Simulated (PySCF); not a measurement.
How long does TPSS take for SmNH6O3?

SmNH6O3 has 11 atoms, and is taken here as neutral and with spin multiplicity 1. A run at the TPSS level (119 basis functions) took 11 s in PySCF, on 2 threads of an Arm Neoverse V2, building on an earlier run.

Neighbour distances: Sm–O 2.11 Å, Sm–N 2.59 Å, O–H 0.96 Å, N–H 1.02 Å. Single points with forces, computed with PySCF 2.14.0. Settings: Sm lcecp-1-SVP with ECP51, O def2-SVP, H def2-SVP, N def2-SVP (119 functions); density fitting; 5 f electrons in the core, outside the multiplicity; started from an earlier run. Each one ran with 2 threads of an Arm Neoverse V2.

Method  Energy (hartree)  HOMO–LUMO gap (eV)  Dipole (D)  Wall time
BLYP    −318.65754        4.18                4.14        7.1 s
TPSS    −318.77872        4.63                4.14        11 s

No ratio is drawn from the two times, because of a start from an earlier run.

The TPSS run was launched with:
    OMP_NUM_THREADS=2 python run.py

Times are wall-clock times, each measured once on a host shared with other jobs, which makes it rough. The results hold for the settings shown, and need not be converged.
